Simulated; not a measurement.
# C2LiOS: results and run times by method

C2LiOS (SMILES [Li][O][C+]=C=S) has 5 atoms, and is taken here with a charge of +1 and with spin multiplicity 3, which need not be its ground state. A run at the CCSD(T)/def2-TZVPP level (154 basis functions) took 44 s, on 1 thread of an Arm Neoverse V1.

Neighbour distances: C–S 1.57 Å, C–O 1.20 Å, C–C 1.27 Å, Li–O 1.78 Å. Single points, computed with an electronic-structure code. Settings: unrestricted. Each run used 1 thread of an Arm Neoverse V1.

| Method | Basis | Energy (hartree) | Correlation energy (hartree) | Wall time | Notes |
| --- | --- | --- | --- | --- | --- |
| PBE0 | def2-TZVPD (177 functions) | −556.62771 | – | 13 s | also forces |
| CCSD(T) | def2-TZVPP (154 functions) | −556.16215 | −0.74039 | 44 s | 8 frozen orbitals |

No cost ratio is given, since the runs differ in settings.

The CCSD(T)/def2-TZVPP run was launched with `dft run input.yaml --threads 1 --pin off --max-ram 2610MiB --events-out events.jsonl --progress --plain --runs-dir runs`.

Times are wall-clock times, each measured once on a host shared with other jobs, which makes it rough. The program was a development build of December 2026, and later builds may differ in speed. Unless noted, its times include a search for a lower state from other starts. The results hold for the settings shown, and need not be converged.
